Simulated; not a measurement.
What PBE and CCSD(T) cost for C3H9InO3

C3H9InO3 has 16 atoms, and is taken here with a charge of +1 and with spin multiplicity 2. A run at the CCSD(T)/def2-TZVPP level (362 basis functions) took 5.4 min, on one NVIDIA H100 GPU and 2 threads of an AMD EPYC 7R13 (Zen 3).

Neighbour distances: In–O 1.97 Å, C–O 1.41 Å, C–H 1.09 to 1.10 Å. Single points, run with an electronic-structure code. Settings: unrestricted; core potential. Each run used one NVIDIA H100 GPU and 2 threads of an AMD EPYC 7R13 (Zen 3).

Method     Basis                       Energy (hartree)  Correlation energy (hartree)  Wall time  Notes
PBE-D4     def2-TZVPP (362 functions)  −534.97054        –                             16 s
r²SCAN-D4  def2-TZVPP (362 functions)  −535.24324        –                             23 s
B3LYP-D4   def2-TZVPP (362 functions)  −535.43108        –                             20 s
PBE0-D4    def2-TZVPP (362 functions)  −534.95260        –                             33 s
ωB97M-V    def2-TZVPP (362 functions)  −535.12683        –                             16 s
B2PLYP     def2-TZVPP (362 functions)  −534.84921        –                             11 s       10 frozen orbitals
MP2        def2-QZVPP (694 functions)  −534.21762        −1.73793                      29 s       10 frozen orbitals
CCSD(T)    def2-TZVPP (362 functions)  −534.02634        −1.56576                      5.4 min    10 frozen orbitals

No ratio to PBE-D4/def2-TZVPP is drawn for the higher levels, because of different settings or searches for a lower state.

The CCSD(T)/def2-TZVPP run was launched with:
    dft run in.yaml --threads 2 --pin off --events-out ev --progress --plain --max-ram 20480MiB --backend cuda --devices 0, --max-vram 18GiB

Times are wall-clock times, each measured once on a shared host, where other jobs can slow it. Other jobs may have used the GPU too. The program was a development build of December 2026, and later builds may differ in speed. Unless noted, its times include a search for a lower state from other starts. The results hold for the settings shown, and need not be converged.
